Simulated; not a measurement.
Mo7 at 3 levels of theory: results, times and hardware

Mo7 has 7 atoms, and is taken here with a charge of −1 and with spin multiplicity 4, which need not be its ground state. A run at the HSE06-D4/def2-TZVPD level (280 basis functions) took 2.0 min, on 4 threads of an Arm Neoverse V1, building on an earlier run.

Neighbour distances: Mo–Mo 2.23 to 3.76 Å. Single points, run with an electronic-structure code. Settings: def2-TZVPD (280 functions); unrestricted; no search from other starts; core potential; started from an earlier run. Hardware for each run: 4 threads of an Arm Neoverse V1.

Method    Energy (hartree)  Wall time
PBE-D4    −477.82623        96 s
HSE06-D4  −477.36320        2.0 min
PBE0-D4   −477.35772        1.8 min

No ratio to PBE-D4 is drawn for HSE06-D4 or PBE0-D4, because of a start from an earlier run. The highest filled level lies above zero in at least one run, where the extra charge is then held only by the finite basis. ⟨S²⟩ of the unrestricted determinant reaches 4.25, against 3.75 for a pure spin state.

The HSE06-D4 run was launched with:
    dft run in.yaml --threads 4 --pin off --events-out ev --progress --plain --max-ram 4787MiB

Each time is the wall time of a single run on a host shared with other jobs, which makes it rough. The times of the program are those of a development build of December 2026. Results belong to these settings; their convergence is not shown here.
